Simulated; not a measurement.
# C3H7ClSi at 8 levels of theory: results, times and hardware

C3H7ClSi (SMILES C[SiH]1CC1Cl) has 12 atoms, and is taken here as neutral and with spin multiplicity 1. A run at the CCSD(T)/def2-TZVPP level (275 basis functions) needed 3.3 min, on 4 threads of an Arm Neoverse V1.

Neighbour distances include: C–Cl 1.77 Å, Si–C 1.85 to 1.86 Å, C–C 1.54 Å, Si–H 1.48 Å. Single points, run with an electronic-structure code. Hardware for each run: 4 threads of an Arm Neoverse V1.

| Method | Basis | Energy (hartree) | Correlation energy (hartree) | HOMO–LUMO gap (eV) | Dipole (D) | Wall time | Notes |
| --- | --- | --- | --- | --- | --- | --- | --- |
| PBE-D4 | def2-TZVPP (275 functions) | −867.77012 | – | 4.87 | 1.90 | 3.6 s | also forces |
| r²SCAN-D4 | def2-TZVPP (275 functions) | −868.13610 | – | 5.36 | 2.04 | 6.0 s | also forces |
| PBE0-D4 | def2-TZVPP (275 functions) | −867.85405 | – | 6.97 | – | 3.8 s |  |
| ωB97M-V | def2-TZVPP (275 functions) | −868.15402 | – | 10.87 | 2.11 | 14 s | also forces |
| ωB97X-V | def2-TZVPP (275 functions) | −868.11794 | – | 11.31 | – | 9.5 s |  |
| B2PLYP | def2-TZVPP (275 functions) | −867.89621 | – | – | – | 7.0 s | 13 frozen orbitals |
| MP2 | def2-QZVPP (521 functions) | −867.05608 | −0.88787 | – | – | 36 s | 13 frozen orbitals |
| CCSD(T) | def2-TZVPP (275 functions) | −867.06225 | −0.92127 | – | – | 3.3 min | 13 frozen orbitals |

On like hardware and at like settings, r²SCAN-D4/def2-TZVPP took about 1.7 times as long as PBE-D4/def2-TZVPP, and ωB97M-V/def2-TZVPP about 3.9 times. No ratio to PBE-D4/def2-TZVPP is drawn for the other higher levels, since the runs differ in settings.

The CCSD(T)/def2-TZVPP run was launched with `dft run in.yaml --threads 4 --pin off --events-out ev --progress --plain --max-ram 10444MiB`.

Times are wall-clock times, each measured once on a host shared with other jobs, which makes it rough. The times of the program are those of a development build of December 2026. Unless noted, its times include a search for a lower state from other starts. Results belong to these settings; their convergence is not shown here.
